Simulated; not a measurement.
# C5H5NO: results and run times by method

C5H5NO (SMILES C=CC(=O)CC#N) has 12 atoms, and is taken here as neutral and with spin multiplicity 1. A run at the CCSD(T)/def2-SVP level (123 basis functions) finished in 22 s, on 2 threads of an Intel Xeon at 2.7 GHz.

Neighbour distances: C–O 1.21 Å, C–N 1.16 Å, C–C 1.34 to 1.54 Å, C–H 1.09 to 1.10 Å. Single points, run with an electronic-structure code. Each one ran with 2 threads of an Intel Xeon at 2.7 GHz.

| Method | Basis | Energy (hartree) | Correlation energy (hartree) | Wall time | Notes |
| --- | --- | --- | --- | --- | --- |
| MP2 | def2-TZVPP (287 functions) | −322.85363 | −1.20059 | 12 s | 7 frozen orbitals |
| CCSD(T) | def2-SVP (123 functions) | −322.34686 | −1.06392 | 22 s | 7 frozen orbitals |

No ratio is drawn from the two times, since the runs differ in settings.

Another geometry was used too. Neighbour distances: C–O 1.21 Å, C–N 1.14 Å, C–C 1.33 to 1.53 Å, C–H 1.08 to 1.09 Å. Single point, computed with an electronic-structure code. Settings: def2-SVP (123 functions); no search from other starts. r²SCAN-D4 took 2.6 s on 2 threads of an Intel Xeon at 2.7 GHz. Result: energy −323.03867 hartree.

The CCSD(T)/def2-SVP run was launched with `dft run input.yaml --threads 2 --pin off --max-ram 4350MiB --events-out events.jsonl --progress --plain --runs-dir runs`.

Each time is the wall time of a single run on a shared host, where other jobs can slow it. The program was a development build of December 2026, and later builds may differ in speed. Unless noted, its times include a search for a lower state from other starts. The results hold for the settings shown, and need not be converged.
